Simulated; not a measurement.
The cost of calculations on C5H10OS

C5H10OS (SMILES OCCC1CCS1) has 17 atoms, and is taken here as neutral and with spin multiplicity 1. A run at the r²SCAN-D4/def2-SVP level (152 basis functions) needed 1.7 s, on 4 threads of an Arm Neoverse V2. Every run below took under ten seconds.

Neighbour distances include: C–S 1.83 to 1.85 Å, C–O 1.40 Å, C–C 1.52 to 1.54 Å, O–H 0.97 Å. Single points, run with an electronic-structure code. Each one ran with 4 threads of an Arm Neoverse V2.

Method     Basis                     Energy (hartree)  Wall time  Notes
r²SCAN-D4  def2-SVP (152 functions)  −669.42526        1.7 s      no search from other starts
HF         STO-3G (49 functions)     −659.86458        0.18 s

No ratio is drawn from the two times, since the runs differ in settings.

The r²SCAN-D4/def2-SVP run was launched with:
    dft run input.yaml --threads 4 --pin off --max-ram 7830MiB --events-out events.jsonl --progress --plain --runs-dir runs

Times are wall-clock times, each measured once on a shared host, where other jobs can slow it. The program was a development build of December 2026, and later builds may differ in speed. Unless noted, its times include a search for a lower state from other starts. Results belong to these settings; their convergence is not shown here.
